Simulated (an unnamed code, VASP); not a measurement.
# Timings for HfZrS6: r²SCAN

The system is a crystal of composition HfZrS6. A relaxation of cell and atoms at the r²SCAN+rVV10 level (8 atoms, 6×6×6 k mesh) finished in 62 min in VASP, with 1 MPI rank on an AMD EPYC (Zen 5).

Starting cell: 8 atoms, space group Fm-3m, edges of 6.964 Å, angles of 120°, 120° and 90°, 29.85 Å³ per atom. Relaxation of cell and atoms, run with VASP 6.6.1. Settings: plane waves to 550 eV with PAW (Hf_pv, S, Zr_sv); a 6×6×6 k mesh; no spin polarisation. r²SCAN+rVV10 took 62 min with 1 MPI rank on an AMD EPYC (Zen 5). Result: relaxed volume 30.30 Å³/atom, no gap.

The time of r²SCAN+rVV10 includes a first relaxation with PBE, which took 7.6 min.

Starting cell: 8 atoms, edges of 7.004, 6.950 and 6.907 Å, angles of 119.9°, 120.4° and 90.3°, 29.48 Å³ per atom. Relaxation of cell and atoms, run with the unnamed code. Settings: plane waves to 420 eV with PAW; a 4×4×4 k mesh; no spin polarisation; PBEsol on 4 threads of an Arm Neoverse V1. Result: relaxed volume 22.11 Å³/atom, no gap.

Each step of the r²SCAN+rVV10 run was launched with `mpirun -np 1 vasp_std > vasp.out`.

Times are wall-clock times, each measured once on a host shared with other jobs, which makes it rough. The unnamed code was a development build of December 2026. Results belong to these settings; their convergence is not shown here.
